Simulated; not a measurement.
# BeSe3: results and run times by method

The system is a crystal of composition BeSe3. A run at the r²SCAN level (8 atoms, 6×6×4 k mesh) took 28 s, on 1 thread of an Intel Xeon 6975P-C (Granite Rapids). Every run below took under a minute.

Cell: 8 atoms, space group P-42_1m, edges of 5.220, 5.220 and 7.611 Å, angles of 90°, 25.93 Å³ per atom. Single points with forces and stress, computed with an electronic-structure code. Settings: no spin polarisation. Each one ran with 1 thread of an Intel Xeon 6975P-C (Granite Rapids).
- PBE (plane waves to 420 eV with PAW; 4×4×2 mesh): 4.5 s; gap 0.69 eV, pressure 0.0 GPa, largest force 0.005 eV/Å
- r²SCAN (plane waves to 500 eV with PAW; 6×6×4 mesh): 28 s; gap 0.91 eV, pressure −1.2 GPa, largest force 0.259 eV/Å

No ratio is drawn from the two times, since the runs differ in settings.

The r²SCAN run was launched with `dft run input.yaml --threads 1 --pin off --max-ram 2560MiB --backend cpu --events-out ev --progress --plain --runs-dir out`.

Each time is the wall time of a single run on a host shared with other jobs, which makes it rough. The program was a development build of December 2026, and later builds may differ in speed. Gaps are read on the k mesh, which can miss the band edges. The results hold for the settings shown, and need not be converged.
